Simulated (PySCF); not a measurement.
# C6H5F3O at 3 levels of theory: results, times and hardware

C6H5F3O (SMILES FC1=CC(OC(F)F)C=C1) has 15 atoms, and is taken here as neutral and with spin multiplicity 1. An NMR calculation at the B3LYP/pcSseg-1 level (195 basis functions) finished in 28 s in PySCF, on 1 thread of an Arm Neoverse V1. Every run below took under a minute.

Neighbour distances: C–F 1.33 to 1.36 Å, C–O 1.35 to 1.42 Å, C–C 1.33 to 1.51 Å, C–H 1.07 to 1.11 Å. NMR calculations, run with PySCF 2.14.0 (with in-house routines). Settings: density fitting. Hardware for each run: 1 thread of an Arm Neoverse V1.

| Method | Basis | Mean C shielding (ppm) | Mean H shielding (ppm) | HOMO–LUMO gap (eV) | Wall time | Notes |
| --- | --- | --- | --- | --- | --- | --- |
| KT2 | pcseg-1 (165 functions) | 71.2 | 25.77 | 3.42 | 51 s |  |
| B3LYP | pcSseg-1 (195 functions) | 49.9 | 25.49 | 5.10 | 28 s | continuum solvent, water |
| PBE0 | pcSseg-1 (195 functions) | 56.3 | 25.63 | 5.47 | 40 s | also fields on a grid |

No ratio to KT2/pcseg-1 is drawn for B3LYP/pcSseg-1 or PBE0/pcSseg-1, since the runs differ in settings.

Times are wall-clock times, each measured once on a shared host, where other jobs can slow it. The results hold for the settings shown, and need not be converged.
